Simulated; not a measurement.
# What r²SCAN and CCSD(T) cost for C4H7BSeSi

C4H7BSeSi (SMILES Bc1cc[se]c1[SiH3]) has 14 atoms, and is taken here as neutral and with spin multiplicity 1. A run at the CCSD(T)/def2-SVP level (155 basis functions) needed 2.0 min, on 2 threads of an Intel Xeon at 2.5 GHz (Skylake/Cascade Lake). Every run below took under five minutes.

Neighbour distances include: C–Se 1.86 Å, Si–C 1.88 Å, C–C 1.37 to 1.44 Å, B–C 1.53 Å. Single points, computed with an electronic-structure code. Hardware for each run: 2 threads of an Intel Xeon at 2.5 GHz (Skylake/Cascade Lake).
- MP2 (def2-TZVPP, 343 functions; 19 frozen orbitals): 54 s; energy −2870.18030 hartree, correlation energy −1.13717 hartree
- CCSD(T) (def2-SVP, 155 functions; 19 frozen orbitals): 2.0 min; energy −2869.48166 hartree, correlation energy −1.03581 hartree

No ratio is drawn from the two times, since the runs differ in settings.

Another geometry was used too. Neighbour distances include: C–Se 1.86 to 1.87 Å, Si–C 1.89 Å, C–C 1.35 to 1.43 Å, B–C 1.53 Å. Single point, computed with an electronic-structure code. Settings: def2-SVP (155 functions); no search from other starts. r²SCAN-D4 took 6.6 s on 2 threads of an Intel Xeon at 2.5 GHz (Skylake/Cascade Lake). Result: energy −2871.83795 hartree, HOMO–LUMO gap 3.59 eV.

The CCSD(T)/def2-SVP run was launched with `dft run input.yaml --threads 2 --pin off --max-ram 5220MiB --events-out events.jsonl --progress --plain --runs-dir runs`.

Each time is the wall time of a single run on a host shared with other jobs, which makes it rough. The times of the program are those of a development build of December 2026. Unless noted, its times include a search for a lower state from other starts. The results hold for the settings shown, and need not be converged.
